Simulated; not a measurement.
The cost of calculations on Os4

Os4 has 4 atoms, and is taken here with a charge of −1 and with spin multiplicity 4, which need not be its ground state. A run at the RPA@PBE/def2-TZVPD level (172 basis functions) needed 17 s, on 4 threads of an Arm Neoverse V2, building on an earlier run. Every run below took under five minutes.

Neighbour distances: Os–Os 2.31 to 2.91 Å. Single points, run with an electronic-structure code. Settings: def2-TZVPD (172 functions); unrestricted; no search from other starts; core potential; started from an earlier run. Hardware for each run: 4 threads of an Arm Neoverse V2.

Method     Energy (hartree)  Correlation energy (hartree)  Wall time  Notes
BLYP-D4    −362.72841        –                             20 s
PBE-D4     −362.96719        –                             18 s
B97M-V     −362.61975        –                             94 s
r²SCAN-D4  −362.90953        –                             48 s
PBE0-D4    −362.63808        –                             28 s
PBE-QIDH   −361.99343        –                             2.0 min    no frozen orbitals
MP2        −360.96355        −1.71304                      25 s       no frozen orbitals
RPA@PBE    −361.49249        −2.57040                      17 s       no frozen orbitals

No ratio to PBE-D4 is drawn for the higher levels, because of a start from an earlier run. The highest filled level lies above zero in at least one run, where the extra charge is then held only by the finite basis. ⟨S²⟩ of the unrestricted determinant reaches 9.13, against 3.75 for a pure spin state.

The RPA@PBE run was launched with:
    dft run in.yaml --threads 4 --pin off --events-out ev --progress --plain --max-ram 3916MiB

Times are wall-clock times, each measured once on a shared host, where other jobs can slow it. The times of the program are those of a development build of December 2026. Results belong to these settings; their convergence is not shown here.
